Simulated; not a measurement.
# Ga2BSb3 at 3 levels of theory: results, times and hardware

The system is a crystal of composition Ga2BSb3. A run at the HSE06 level (6 atoms, 6×6×2 k mesh) took 2.4 min, on 4 threads of an Arm Neoverse V1. Every run below took under five minutes.

Cell: 6 atoms, space group P3m1, edges of 4.138, 4.138 and 10.198 Å, angles of 90°, 90° and 120°, 25.21 Å³ per atom. Single points with forces, stress and bands on a path, run with an electronic-structure code. Settings: no spin polarisation. Each run used 4 threads of an Arm Neoverse V1.

| Method | Basis | k mesh | Gap (eV) | Pressure (GPa) | Largest force (eV/Å) | Wall time | Notes |
| --- | --- | --- | --- | --- | --- | --- | --- |
| PBE | PAW, 420 eV | 12×12×4 | none | 1.7 | 0.105 | 22 s |  |
| r²SCAN | PAW, 500 eV | 12×12×4 | none | −0.1 | 0.104 | 28 s |  |
| HSE06 | PAW, 420 eV | 6×6×2 | none | −0.2 | 0.082 | 2.4 min | also fields on a grid |

No ratio to PBE is drawn for r²SCAN or HSE06, since the runs differ in settings.

Starting cell: 6 atoms, space group P3m1, edges of 4.176, 4.176 and 10.308 Å, angles of 90°, 90° and 120°, 25.95 Å³ per atom. Relaxation of cell and atoms, run with an electronic-structure code. Settings: plane waves to 500 eV with PAW; a 6×6×2 k mesh; no spin polarisation. r²SCAN took 32 s on 4 threads of an Arm Neoverse V1. Result: relaxed volume 25.21 Å³/atom, no gap.

The HSE06 run was launched with `dft run input.yaml --threads 4 --pin off --max-ram 6451MiB --backend cpu --events-out ev --progress --plain --runs-dir out`.

Times are wall-clock times, each measured once on a host shared with other jobs, which makes it rough. The times of the program are those of a development build of December 2026. The results hold for the settings shown, and need not be converged.
